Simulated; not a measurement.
# The cost of calculations on C2H3FSi2

C2H3FSi2 has 8 atoms, and is taken here as neutral and with spin multiplicity 1. A run at the CCSD(T)/def2-SVP level (93 basis functions) took 8.4 s, on 1 thread of an Arm Neoverse V2. Every run below took under ten seconds.

Neighbour distances include: Si–Si 2.72 Å, Si–F 1.90 Å, Si–C 1.79 Å, C–C 1.51 Å. Single points, computed with an electronic-structure code. Each run used 1 thread of an Arm Neoverse V2.
- MP2 (def2-TZVPP, 219 functions; 13 frozen orbitals): 8.7 s; energy −755.61143 hartree, correlation energy −0.77989 hartree
- CCSD(T) (def2-SVP, 93 functions; 13 frozen orbitals): 8.4 s; energy −755.10149 hartree, correlation energy −0.68165 hartree

No ratio is drawn from the two times, since the runs differ in settings.

The CCSD(T)/def2-SVP run was launched with `dft run input.yaml --threads 1 --pin off --max-ram 2610MiB --events-out events.jsonl --progress --plain --runs-dir runs`.

Times are wall-clock times, each measured once on a host shared with other jobs, which makes it rough. The program was a development build of December 2026, and later builds may differ in speed. Unless noted, its times include a search for a lower state from other starts. Results belong to these settings; their convergence is not shown here.
